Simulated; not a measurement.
# Timings for La36O53Cl: PBE, HSE06 and more

The system is a supercell of composition La36O53Cl. A run at the HSE06 level (90 atoms, 1×1×1 k mesh) needed 99 s, on one NVIDIA H100 GPU and 4 threads of an AMD EPYC 7R13 (Zen 3), building on an earlier run. Every run below took under five minutes.

Cell: 90 atoms, edges of 11.822, 11.822 and 12.376 Å, angles of 90°, 90° and 120°, 16.64 Å³ per atom. Single points with forces, run with an electronic-structure code. Settings: spin-polarised; total moment held. Hardware for each run: one NVIDIA H100 GPU and 4 threads of an AMD EPYC 7R13 (Zen 3).

| Method | Basis | k mesh | Gap (eV) | Largest force (eV/Å) | Net moment (μB) | Wall time | Notes |
| --- | --- | --- | --- | --- | --- | --- | --- |
| PBE | PAW (an earlier set), 420 eV | 2×2×2 shifted | 0.31 | 0.120 | 1.00 | 48 s | started from an earlier run; also populations, field gradients and analysis of states |
| r²SCAN | PAW (an earlier set), 500 eV | 1×1×1 | 0.40 | 0.088 | 1.00 | 11 s |  |
| HSE06 | PAW (an earlier set), 420 eV | 1×1×1 | 0.75 | 0.346 | 1.00 | 99 s | started from an earlier run; also populations, field gradients and analysis of states |

No ratio to PBE is drawn for r²SCAN or HSE06, since the runs differ in settings.

Times are wall-clock times, each measured once on a shared host, where other jobs can slow it. Other jobs may have used the GPU too. The times of the program are those of a development build of December 2026. With spin, its times can include a search for a lower state. Gaps lie between the cell's highest filled and lowest empty level on the k mesh. Results belong to these settings; their convergence is not shown here.
